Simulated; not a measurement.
# Timings for CH4BeSeSi: HF and r²SCAN

CH4BeSeSi has 8 atoms, and is taken here as neutral and with spin multiplicity 1. A run at the r²SCAN-D4/def2-SVP level (93 basis functions) took 1.9 s, on 2 threads of an Arm Neoverse V1. Every run below took under ten seconds.

Neighbour distances include: C–Se 1.99 Å, Be–Se 2.04 Å, Si–C 1.79 Å, Be–C 1.85 Å. Single points, run with an electronic-structure code. Hardware for each run: 2 threads of an Arm Neoverse V1.

| Method | Basis | Energy (hartree) | Wall time | Notes |
| --- | --- | --- | --- | --- |
| r²SCAN-D4 | def2-SVP (93 functions) | −2745.75551 | 1.9 s | no search from other starts |
| HF | STO-3G (41 functions) | −2713.29144 | 0.20 s |  |

No ratio is drawn from the two times, since the runs differ in settings.

The r²SCAN-D4/def2-SVP run was launched with `dft run input.yaml --threads 2 --pin off --max-ram 4350MiB --events-out events.jsonl --progress --plain --runs-dir runs`.

Times are wall-clock times, each measured once on a shared host, where other jobs can slow it. The times of the program are those of a development build of December 2026. Unless noted, its times include a search for a lower state from other starts. The results hold for the settings shown, and need not be converged.
